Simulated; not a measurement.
# What PBE and PBE0 cost for GaH3O3

GaH3O3 has 7 atoms, and is taken here as neutral and with spin multiplicity 3, which need not be its ground state. A run at the PBE0-D4/def2-TZVP level (159 basis functions) took 9.0 s, on 4 threads of an Arm Neoverse V1.

Neighbour distances: Ga–O 1.80 Å, O–H 0.98 Å. Single points, computed with an electronic-structure code. Settings: def2-TZVP (159 functions); unrestricted; no search from other starts. Hardware for each run: 4 threads of an Arm Neoverse V1.
- PBE-D4 (started from an earlier run): 2.7 s; energy −2151.81447 hartree
- r²SCAN-D4 (started from an earlier run): 6.5 s; energy −2152.20710 hartree
- PBE0-D4: 9.0 s; energy −2151.81732 hartree

No ratio to PBE-D4 is drawn for r²SCAN-D4 or PBE0-D4, because of different settings or a start from an earlier run.

The PBE0-D4 run was launched with `dft run in.yaml --threads 4 --pin off --events-out ev --progress --plain --max-ram 3916MiB`.

Each time is the wall time of a single run on a shared host, where other jobs can slow it. The program was a development build of December 2026, and later builds may differ in speed. Results belong to these settings; their convergence is not shown here.
